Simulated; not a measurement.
How long does CCSD(T) take for SiNH3OF?

SiNH3OF (SMILES [NH3+][Si](=O)F) has 7 atoms, and is taken here with a charge of +1 and with spin multiplicity 1. A run at the CCSD(T)/def2-TZVP level (148 basis functions) took 23 s, on 1 thread of an Intel Xeon Platinum 8375C (Ice Lake). Every run below took under a minute.

Neighbour distances: Si–F 1.57 Å, Si–O 1.50 Å, Si–N 1.87 Å, N–H 1.03 Å. Single points, computed with an electronic-structure code. Each run used 1 thread of an Intel Xeon Platinum 8375C (Ice Lake).

Method   Basis                       Energy (hartree)  Correlation energy (hartree)  HOMO–LUMO gap (eV)  Wall time  Notes
PBE0     def2-TZVPD (187 functions)  −520.66914        –                             6.90                5.1 s      also forces
CCSD(T)  def2-TZVP (148 functions)   −520.20125        −0.84247                      –                   23 s       8 frozen orbitals

No ratio is drawn from the two times, since the runs differ in settings.

Another geometry was used too. Neighbour distances: Si–F 1.56 Å, Si–O 1.48 Å, Si–N 1.87 Å, N–H 1.03 Å. Single point, computed with an electronic-structure code. Settings: def2-SVP (75 functions); no search from other starts. r²SCAN-D4 took 1.0 s on 1 thread of an Intel Xeon Platinum 8375C (Ice Lake). Result: energy −520.49478 hartree.

The CCSD(T)/def2-TZVP run was launched with:
    dft run input.yaml --threads 1 --pin off --max-ram 2610MiB --events-out events.jsonl --progress --plain --runs-dir runs

Each time is the wall time of a single run on a host shared with other jobs, which makes it rough. The times of the program are those of a development build of December 2026. Unless noted, its times include a search for a lower state from other starts. The results hold for the settings shown, and need not be converged.
